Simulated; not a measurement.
# C4H12AsCu at 10 levels of theory: results, times and hardware

C4H12AsCu has 18 atoms, and is taken here as neutral and with spin multiplicity 1. A run at the CCSD(T)/def2-SVP level (179 basis functions) finished in 1.9 min, on 4 threads of an Arm Neoverse V1, building on an earlier run. Every run below took under five minutes.

Neighbour distances: Cu–As 2.31 Å, C–As 1.97 Å, Cu–C 1.92 Å, C–H 1.11 Å. Single points, run with an electronic-structure code. Settings: no search from other starts. Each run used 4 threads of an Arm Neoverse V1.

| Method | Basis | Energy (hartree) | Correlation energy (hartree) | HOMO–LUMO gap (eV) | Dipole (D) | Wall time | Notes |
| --- | --- | --- | --- | --- | --- | --- | --- |
| PBE-D4 | def2-TZVP (289 functions) | −4035.33524 | – | 3.73 | 6.00 | 6.0 s | started from an earlier run; also forces |
| B97M-V | def2-TZVP (289 functions) | −4035.37897 | – | 3.91 | – | 23 s | started from an earlier run |
| r²SCAN-D4 | def2-TZVP (289 functions) | −4036.01100 | – | 4.00 | – | 9.5 s | started from an earlier run |
| HF | def2-TZVP (289 functions) | −4031.63063 | – | 10.00 | – | 6.5 s | started from an earlier run |
| B3LYP-D4 | 6-31G (114 functions) | −4035.47195 | – | 4.60 | – | 2.9 s |  |
| BHLYP-D4 | def2-TZVP (289 functions) | −4035.94525 | – | 7.19 | – | 10 s | started from an earlier run |
| PBE0-D4 | def2-TZVP (289 functions) | −4035.41969 | – | 5.55 | – | 10 s | started from an earlier run |
| MP2 | def2-TZVP (289 functions) | −4033.07986 | −1.44919 | – | – | 10 s | 22 frozen orbitals; started from an earlier run |
| RPA@PBE | def2-TZVP (289 functions) | −4033.70381 | −2.18054 | – | – | 15 s | 22 frozen orbitals; started from an earlier run |
| CCSD(T) | def2-SVP (179 functions) | −4032.19330 | −1.24352 | – | – | 1.9 min | 22 frozen orbitals; started from an earlier run |

No ratio to PBE-D4/def2-TZVP is drawn for the higher levels, since the runs differ in settings.

The CCSD(T)/def2-SVP run was launched with `dft run in.yaml --threads 4 --pin off --events-out ev --progress --plain --max-ram 4787MiB`.

Each time is the wall time of a single run on a shared host, where other jobs can slow it. The times of the program are those of a development build of December 2026. The results hold for the settings shown, and need not be converged.
